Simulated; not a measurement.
# What r²SCAN and PBE0 cost for C3H7AlF2O

C3H7AlF2O (SMILES CC(C)[O][Al]([F])[F]) has 14 atoms, and is taken here as neutral and with spin multiplicity 3, which need not be its ground state. A run at the PBE0/def2-SVPD level (209 basis functions) needed 15 s, on 2 threads of an AMD EPYC 9R45 (Zen 5). Every run below took under a minute.

Neighbour distances include: Al–F 1.65 Å, Al–O 1.68 Å, C–O 1.41 Å, C–C 1.52 Å. Single point, run with an electronic-structure code. Settings: def2-SVPD (209 functions); unrestricted. PBE0 took 15 s on 2 threads of an AMD EPYC 9R45 (Zen 5). Result: energy −634.97571 hartree.

Another geometry was used too. Neighbour distances include: Al–F 1.64 to 1.65 Å, Al–O 1.64 Å, C–O 1.41 Å, C–C 1.52 Å. Single point, run with an electronic-structure code. Settings: def2-SVP (137 functions); unrestricted; no search from other starts. r²SCAN-D4 took 9.9 s on 2 threads of an AMD EPYC 9R45 (Zen 5). Result: energy −635.24200 hartree.

The PBE0/def2-SVPD run was launched with `dft run input.yaml --threads 2 --pin off --max-ram 6090MiB --events-out events.jsonl --progress --plain --runs-dir runs`.

Times are wall-clock times, each measured once on a shared host, where other jobs can slow it. The program was a development build of December 2026, and later builds may differ in speed. Unless noted, its times include a search for a lower state from other starts. The results hold for the settings shown, and need not be converged.
